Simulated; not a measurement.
# The cost of calculations on GeHBrCl2

GeHBrCl2 (SMILES [Cl][GeH]([Cl])[Br]) has 5 atoms, and is taken here as neutral and with spin multiplicity 1. A geometry optimisation at the r²SCAN0-D4/def2-SVP level (105 basis functions) took 50 s, on 1 thread of an Arm Neoverse V1. Every run below took under a minute.

Neighbour distances at the start: Ge–Br 2.31 Å, Ge–Cl 2.16 Å, Ge–H 1.54 Å. Geometry optimisation, computed with an electronic-structure code. Settings: def2-SVP (105 functions). r²SCAN0-D4 took 50 s on 1 thread of an Arm Neoverse V1. Result: energy −5571.33245 hartree, dipole 1.48 D.

Another geometry was used too. Neighbour distances: Ge–Br 2.55 Å, Ge–Cl 2.22 to 2.25 Å, Ge–H 1.54 Å. Single point with forces, run with an electronic-structure code. Settings: def2-SVP (105 functions). PBE-D4 took 3.0 s on 1 thread of an Arm Neoverse V1. Result: energy −5570.31867 hartree, dipole 2.22 D.

The r²SCAN0-D4 run was launched with `dft run input.yaml --threads 1 --pin off --max-ram 2560MiB --backend cpu --events-out ev --progress --plain --runs-dir out`.

Each time is the wall time of a single run on a host shared with other jobs, which makes it rough. The program was a development build of December 2026, and later builds may differ in speed. Unless noted, its times include a search for a lower state from other starts. Results belong to these settings; their convergence is not shown here.
